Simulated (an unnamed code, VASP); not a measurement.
What PBE and HSE06 cost for Cd2SO

The system is a crystal of composition Cd2SO.

Cell: 4 atoms, space group P-4m2, edges of 3.919, 3.919 and 5.288 Å, angles of 90°, 20.30 Å³ per atom. Single points with forces and stress, run with the unnamed code. Settings: no spin polarisation.

Method  Basis        k mesh  Gap (eV)  Pressure (GPa)  Largest force (eV/Å)  Hardware                    Notes
PBE     PAW, 420 eV  6×6×6   none      2.3             0.116                 2 threads, Arm Neoverse V1  also bands on a path
r²SCAN  PAW, 500 eV  6×6×4   0.37      0.0             0.000                 2 threads, Arm Neoverse V1
HSE06   PAW, 420 eV  4×4×2   1.01      0.3             0.101                 4 threads, Arm Neoverse N1

No ratio to PBE is drawn for r²SCAN or HSE06, since the runs differ in hardware or settings.

The cell is the same as above. Single points with forces and stress, computed with VASP 6.6.1. Settings: no spin polarisation.

Method  Basis                   k mesh  Gap (eV)  Pressure (GPa)  Largest force (eV/Å)  Wall time  Hardware                                               Notes
PBE     PAW (Cd, O, S), 520 eV  6×6×6   none      3.0             0.147                 1.9 min    1 MPI rank, Intel Xeon Platinum 8259CL (Cascade Lake)  also fields on a grid
r²SCAN  PAW (Cd, O, S), 660 eV  4×4×2   0.34      0.6             0.069                 91 s       1 MPI rank, AMD EPYC (Zen 5)
HSE06   PAW (Cd, O, S), 520 eV  4×4×2   1.00      0.9             0.142                 19 min     1 MPI rank, AMD EPYC (Zen 5)                           also fields on a grid

No ratio to PBE is drawn for r²SCAN or HSE06, since the runs differ in hardware and settings. The times of r²SCAN and HSE06 include a first step with PBE, which took 22 s and 16 s.

Starting cell: 4 atoms, space group P-4m2, edges of 3.929, 3.929 and 5.439 Å, angles of 90°, 21.00 Å³ per atom. Relaxation of cell and atoms, run with VASP 6.6.1. Settings: plane waves to 660 eV with PAW (Cd, O, S); a 6×6×4 k mesh; no spin polarisation. r²SCAN took 59 min with 1 MPI rank on an AMD EPYC (Zen 3). Result: relaxed volume 20.46 Å³/atom, gap 0.36 eV.

The time of r²SCAN includes a first relaxation with PBE, which took 3.6 min.

The HSE06 (unnamed code) run was launched with:
    dft run input.yaml --threads 4 --pin off --max-ram 3686MiB --backend cpu --events-out ev --progress --plain --runs-dir out

Times are wall-clock times, each measured once on a host shared with other jobs, which makes it rough. The unnamed code was a development build of December 2026. Gaps are read on the k mesh, which can miss the band edges. Results belong to these settings; their convergence is not shown here.
